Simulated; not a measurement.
# Timings for Rb3Br4: PBE, RPA@PBE and more

Rb3Br4 has 7 atoms, and is taken here with a charge of −1 and with spin multiplicity 1. A run at the RPA@PBE/def2-TZVPD level (327 basis functions) took 29 s, on 4 threads of an Arm Neoverse V2, building on an earlier run. Every run below took under a minute.

Neighbour distances: Rb–Rb 4.38 Å, Rb–Br 3.30 to 3.35 Å. Single points, computed with an electronic-structure code. Settings: def2-TZVPD (327 functions); no search from other starts; core potential; started from an earlier run. Each one ran with 4 threads of an Arm Neoverse V2.

| Method | Energy (hartree) | Correlation energy (hartree) | HOMO–LUMO gap (eV) | Wall time | Notes |
| --- | --- | --- | --- | --- | --- |
| PBE-D4 | −10367.86488 | – | 3.72 | 14 s | also forces |
| r²SCAN-D4 | −10369.41478 | – | 4.49 | 19 s |  |
| BHLYP-D4 | −10369.28692 | – | 6.64 | 22 s |  |
| PBE0-D4 | −10368.23229 | – | 5.34 | 20 s |  |
| r²SCANh-D4 | −10369.39815 | – | 5.02 | 30 s |  |
| MP2 | −10362.94478 | −1.35559 | – | 18 s | 36 frozen orbitals |
| RPA@PBE | −10363.54128 | −2.01596 | – | 29 s | 36 frozen orbitals |

No ratio to PBE-D4 is drawn for the higher levels, since the runs differ in settings.

The RPA@PBE run was launched with `dft run in.yaml --threads 4 --pin off --events-out ev --progress --plain --max-ram 4787MiB`.

Times are wall-clock times, each measured once on a host shared with other jobs, which makes it rough. The times of the program are those of a development build of December 2026. Results belong to these settings; their convergence is not shown here.
